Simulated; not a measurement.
# What PBE and PBE0 cost for CrN2H4O2

CrN2H4O2 has 9 atoms, and is taken here with a charge of −1 and with spin multiplicity 2. A run at the PBE0-D4/def2-TZVPD level (238 basis functions) took 17 s, on 4 threads of an AMD EPYC 7B13 (Zen 3), building on an earlier run.

Neighbour distances: Cr–O 1.77 Å, Cr–N 1.60 Å, O–H 0.97 Å, N–H 1.02 Å. Single points, computed with an electronic-structure code. Settings: def2-TZVPD (238 functions); unrestricted; no search from other starts; started from an earlier run. Each one ran with 4 threads of an AMD EPYC 7B13 (Zen 3).
- PBE-D4: 9.5 s; energy −1306.54445 hartree
- r²SCAN-D4: 9.5 s; energy −1306.87312 hartree
- PBE0-D4: 17 s; energy −1306.48835 hartree

No ratio to PBE-D4 is drawn for r²SCAN-D4 or PBE0-D4, because of a start from an earlier run. The highest filled level lies above zero in at least one run, where the extra charge is then held only by the finite basis.

The PBE0-D4 run was launched with `dft run in.yaml --threads 4 --pin off --events-out ev --progress --plain --max-ram 3916MiB`.

Each time is the wall time of a single run on a host shared with other jobs, which makes it rough. The program was a development build of December 2026, and later builds may differ in speed. The results hold for the settings shown, and need not be converged.
